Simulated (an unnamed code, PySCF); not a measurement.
# GeHOCl2F: results and run times by method

GeHOCl2F (SMILES [OH][Ge]([F])([Cl])[Cl]) has 6 atoms, and is taken here as neutral and with spin multiplicity 1. A run at the CCSD(T)/def2-TZVPP level (208 basis functions) needed 44 s in the unnamed code, on 4 threads of an AMD EPYC 9R45 (Zen 5).

Neighbour distances: Ge–Cl 2.10 to 2.12 Å, Ge–F 1.72 Å, Ge–O 1.74 Å, O–H 0.96 Å. Single points, computed with the unnamed code. Each one ran with 4 threads of an AMD EPYC 9R45 (Zen 5).

| Method | Basis | Energy (hartree) | Correlation energy (hartree) | HOMO–LUMO gap (eV) | Dipole (D) | Wall time | Notes |
| --- | --- | --- | --- | --- | --- | --- | --- |
| LDA | def2-TZVPP (208 functions) | −3166.04917 | – | 5.60 | – | 0.50 s |  |
| PBE | def2-TZVPP (208 functions) | −3172.47877 | – | – | – | 0.70 s |  |
| B97M-V | def2-TZVPP (208 functions) | −3172.65758 | – | 6.63 | – | 2.1 s |  |
| r²SCAN-D4 | def2-TZVPP (208 functions) | −3173.20158 | – | 6.47 | 1.57 | 1.6 s | also forces |
| HF | def2-TZVPD (235 functions) | −3169.52676 | – | – | 1.63 | 9.5 s | unrestricted; also forces |
| BHLYP-D4 | def2-TZVPP (208 functions) | −3173.25812 | – | 10.73 | – | 1.3 s |  |
| HSE06-D4 | def2-TZVPP (208 functions) | −3172.58785 | – | 7.56 | – | 1.4 s |  |
| PBE0-D4 | def2-TZVPP (208 functions) | −3172.60963 | – | 8.34 | – | 1.2 s |  |
| B2PLYP | def2-TZVPP (208 functions) | −3172.61976 | – | – | – | 1.9 s | 21 frozen orbitals |
| MP2 | def2-QZVPP (373 functions) | −3171.05498 | −1.45332 | – | – | 6.0 s | 21 frozen orbitals |
| RPA@PBE | def2-TZVPP (208 functions) | −3171.14112 | −1.69680 | – | – | 1.6 s | 21 frozen orbitals |
| CCSD(T) | def2-TZVPP (208 functions) | −3170.70053 | −1.17488 | – | – | 44 s | 21 frozen orbitals |

At the same numerical settings on the same kind of machine, B2PLYP/def2-TZVPP took about 0.90 times as long as B97M-V/def2-TZVPP, RPA@PBE/def2-TZVPP about 0.78 times and CCSD(T)/def2-TZVPP about 21 times. A ratio under one can come from fewer iterations or a quieter host. No ratio to B97M-V/def2-TZVPP is drawn for MP2/def2-QZVPP, since the runs differ in settings.

Neighbour distances: Ge–Cl 2.10 to 2.12 Å, Ge–F 1.72 Å, Ge–O 1.74 Å, O–H 0.96 Å. Single points, run with PySCF 2.14.0.

| Method | Basis | Energy (hartree) | Correlation energy (hartree) | HOMO–LUMO gap (eV) | Dipole (D) | Notes |
| --- | --- | --- | --- | --- | --- | --- |
| PBE | pcseg-1 (96 functions) | −3172.05989 | – | 5.66 | 1.66 | also forces |
| TPSS | STO-3G (47 functions) | −3136.73909 | – | 4.85 | 2.83 | also forces |
| HF | def2-SVP (101 functions) | −3168.70963 | – | 16.13 | 1.82 | also forces |
| PBE0 | def2-SVP (101 functions) | −3171.79642 | – | 8.43 | 1.71 | also forces |
| MP2 | def2-SVP (101 functions) | −3169.56776 | −0.85813 | – | – | 21 frozen orbitals |

The CCSD(T)/def2-TZVPP run was launched with `dft run in.yaml --threads 4 --pin off --events-out ev --progress --plain --max-ram 10444MiB`.

Times are wall-clock times, each measured once on a host shared with other jobs, which makes it rough. The times of the unnamed code are those of a development build of December 2026. Unless noted, its times include a search for a lower state from other starts. Results belong to these settings; their convergence is not shown here.
